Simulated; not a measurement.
# The cost of calculations on Si2NH6

Si2NH6 has 9 atoms, and is taken here with a charge of +1 and with spin multiplicity 1. A run at the CCSD(T)/def2-TZVPP level (199 basis functions) needed 41 s, on 2 threads of an Arm Neoverse V1.

Neighbour distances: Si–N 1.67 Å, Si–H 1.47 to 1.58 Å, N–H 1.01 to 1.02 Å. No bond of normal length joins SiNH2 and SiH4, which come within 1.80 Å. Single points, run with an electronic-structure code. Settings: def2-TZVPP (199 functions). Hardware for each run: 2 threads of an Arm Neoverse V1.
- PBE-D4: 2.0 s; energy −636.72979 hartree
- r²SCAN-D4: 4.2 s; energy −637.00791 hartree
- B3LYP-D4: 2.7 s; energy −637.16027 hartree
- PBE0-D4: 3.0 s; energy −636.78687 hartree, HOMO–LUMO gap 6.18 eV
- ωB97M-V: 8.5 s; energy −637.02481 hartree
- CCSD(T) (11 frozen orbitals): 41 s; energy −636.09472 hartree, correlation energy −0.50588 hartree

On like hardware and at like settings, r²SCAN-D4 took about 2.1 times as long as PBE-D4, ωB97M-V about 4.3 times and CCSD(T) about 21 times.

The CCSD(T) run was launched with `dft run in.yaml --threads 2 --pin off --events-out ev --progress --plain --max-ram 4352MiB`.

Times are wall-clock times, each measured once on a shared host, where other jobs can slow it. The program was a development build of December 2026, and later builds may differ in speed. Unless noted, its times include a search for a lower state from other starts. Results belong to these settings; their convergence is not shown here.
